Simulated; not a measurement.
# What HF and r²SCAN cost for InNO2

InNO2 has 4 atoms, and is taken here as neutral and with spin multiplicity 3, which need not be its ground state. A run at the r²SCAN-D4/def2-SVP level (68 basis functions) took 7.8 s, on 1 thread of an AMD EPYC (Zen 3). Every run below took under a minute.

Neighbour distances: In–O 2.30 Å, In–N 2.61 Å, N–O 1.28 Å. Single points, run with an electronic-structure code. Settings: unrestricted. Hardware for each run: 1 thread of an AMD EPYC (Zen 3).

| Method | Basis | Energy (hartree) | Wall time | Notes |
| --- | --- | --- | --- | --- |
| r²SCAN-D4 | def2-SVP (68 functions) | −395.04526 | 7.8 s | no search from other starts; core potential |
| HF | STO-3G (42 functions) | −5884.20144 | 18 s |  |

No cost ratio is given, since the runs differ in settings. A busy host probably lengthened the run of HF/STO-3G.

The r²SCAN-D4/def2-SVP run was launched with `dft run input.yaml --threads 1 --pin off --max-ram 2610MiB --events-out events.jsonl --progress --plain --runs-dir runs`.

Times are wall-clock times, each measured once on a shared host, where other jobs can slow it. The program was a development build of December 2026, and later builds may differ in speed. Unless noted, its times include a search for a lower state from other starts. The results hold for the settings shown, and need not be converged.
